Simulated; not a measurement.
# Timings for C3H7Cl3GeO: PBE, CCSD(T) and more

C3H7Cl3GeO has 15 atoms, and is taken here as neutral and with spin multiplicity 1. A run at the CCSD(T)/def2-SVP level (177 basis functions) took 2.1 min, on 4 threads of an Arm Neoverse V1, building on an earlier run. Every run below took under five minutes.

Neighbour distances include: Ge–Cl 2.13 to 2.15 Å, Ge–O 1.75 Å, C–O 1.45 Å, C–C 1.52 Å. Single points, run with an electronic-structure code. Settings: no search from other starts; started from an earlier run. Each one ran with 4 threads of an Arm Neoverse V1.

| Method | Basis | Energy (hartree) | Correlation energy (hartree) | HOMO–LUMO gap (eV) | Dipole (D) | Wall time | Notes |
| --- | --- | --- | --- | --- | --- | --- | --- |
| PBE-D4 | def2-TZVP (325 functions) | −3650.53501 | – | 4.46 | – | 6.5 s |  |
| revPBE-D4 | def2-TZVP (325 functions) | −3651.20544 | – | 4.51 | – | 6.5 s |  |
| r²SCAN-D4 | def2-TZVP (325 functions) | −3651.44210 | – | 5.04 | – | 14 s |  |
| B3LYP-D4 | def2-TZVP (325 functions) | −3651.75881 | – | 6.44 | 2.23 | 21 s | also forces |
| PBE0-D4 | def2-TZVP (325 functions) | −3650.71783 | – | 7.00 | – | 15 s |  |
| B2PLYP | def2-TZVP (325 functions) | −3650.71771 | – | – | – | 22 s | 28 frozen orbitals |
| MP2 | def2-TZVP (325 functions) | −3648.23077 | −1.53990 | – | – | 15 s | 28 frozen orbitals |
| RPA@PBE | def2-TZVP (325 functions) | −3649.04968 | −2.46963 | – | – | 19 s | 28 frozen orbitals |
| CCSD(T) | def2-SVP (177 functions) | −3647.06595 | −1.33617 | – | – | 2.1 min | 28 frozen orbitals |

No ratio to PBE-D4/def2-TZVP is drawn for the higher levels, because of different settings or a start from an earlier run.

The CCSD(T)/def2-SVP run was launched with `dft run in.yaml --threads 4 --pin off --events-out ev --progress --plain --max-ram 8704MiB`.

Times are wall-clock times, each measured once on a host shared with other jobs, which makes it rough. The times of the program are those of a development build of December 2026. The results hold for the settings shown, and need not be converged.
